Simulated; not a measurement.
RbBe2BO3F2: results and run times by method

The system is a crystal of composition RbBe2BO3F2. A run at the HSE06 level (9 atoms, 4×4×4 k mesh) needed 1.9 min, on one NVIDIA H100 GPU and 2 threads of an AMD EPYC 7R13 (Zen 3). Every run below took under five minutes.

Cell: 9 atoms, space group R32, edges of 7.056 Å, angles of 36.7°, 12.48 Å³ per atom. Single points with forces and stress, computed with an electronic-structure code. Settings: no spin polarisation.

Method  Basis        k mesh  Gap (eV)  Pressure (GPa)  Largest force (eV/Å)  Wall time  Hardware                                            Notes
PBE     PAW, 420 eV  8×8×8   6.20      3.2             0.204                 16 s       2 threads, AMD EPYC 7R13 (Zen 3)                    also bands on a path
r²SCAN  PAW, 500 eV  6×6×6   6.77      0.0             0.003                 12 s       2 threads, Arm Neoverse V1
HSE06   PAW, 420 eV  4×4×4   7.95      0.1             0.139                 1.9 min    1 × NVIDIA H100 + 2 threads, AMD EPYC 7R13 (Zen 3)  also bands on a path
PBE0    PAW, 420 eV  4×4×4   8.72      0.1             0.141                 48 s       1 × NVIDIA H100 + 2 threads, AMD EPYC 7R13 (Zen 3)  also bands on a path

No ratio to PBE is drawn for r²SCAN, HSE06 or PBE0, since the runs differ in hardware and settings.

Starting cell: 9 atoms, space group R32, edges of 7.323 Å, angles of 35.6°, 13.19 Å³ per atom. Relaxation of cell and atoms, computed with an electronic-structure code. Settings: plane waves to 500 eV with PAW; a 6×6×6 k mesh; no spin polarisation. r²SCAN took 41 s on 2 threads of an AMD EPYC 7R13 (Zen 3). Result: relaxed volume 12.48 Å³/atom, gap 6.77 eV.

The r²SCAN (relaxation) run was launched with:
    dft run input.yaml --threads 2 --pin off --max-ram 29491MiB --backend cpu --events-out ev --progress --plain --runs-dir out

Times are wall-clock times, each measured once on a shared host, where other jobs can slow it. Other jobs may have used the GPU too. The times of the program are those of a development build of December 2026. Gaps are read on the k mesh, which can miss the band edges. Results belong to these settings; their convergence is not shown here.
